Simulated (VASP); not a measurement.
# Sn3P2: results and run times by method

The system is a crystal of composition Sn3P2. A run at the r²SCAN level (5 atoms, 6×6×4 k mesh) finished in 3.8 min in VASP, with 1 MPI rank on an Intel Xeon.

Starting cell: 5 atoms, space group P-3m1, edges of 4.019, 4.019 and 8.843 Å, angles of 90°, 90° and 120°, 24.74 Å³ per atom. Relaxation of cell and atoms, run with VASP 6.6.1. Settings: plane waves to 500 eV with PAW (P, Sn_d); a 12×12×4 k mesh; no spin polarisation. PBE took 22 min with 1 MPI rank on an AMD EPYC (Zen 5). Result: relaxed volume 24.71 Å³/atom, no gap.

Another cell: 5 atoms, space group P-3m1, edges of 4.886, 4.886 and 5.899 Å, angles of 90°, 90° and 120°, 24.39 Å³ per atom. Single point with forces and stress, run with VASP 6.6.1. Settings: plane waves to 550 eV with PAW (P, Sn_d); a 6×6×4 k mesh; no spin polarisation. r²SCAN took 3.8 min with 1 MPI rank on an Intel Xeon. Result: no gap, pressure 0.0 GPa, largest force 0.006 eV/Å.

The time of r²SCAN includes a first step with PBE, which took 72 s.

Each step of the r²SCAN run was launched with `mpirun -np 1 vasp_std > vasp.out`.

Each time is the wall time of a single run on a host shared with other jobs, which makes it rough. Results belong to these settings; their convergence is not shown here.
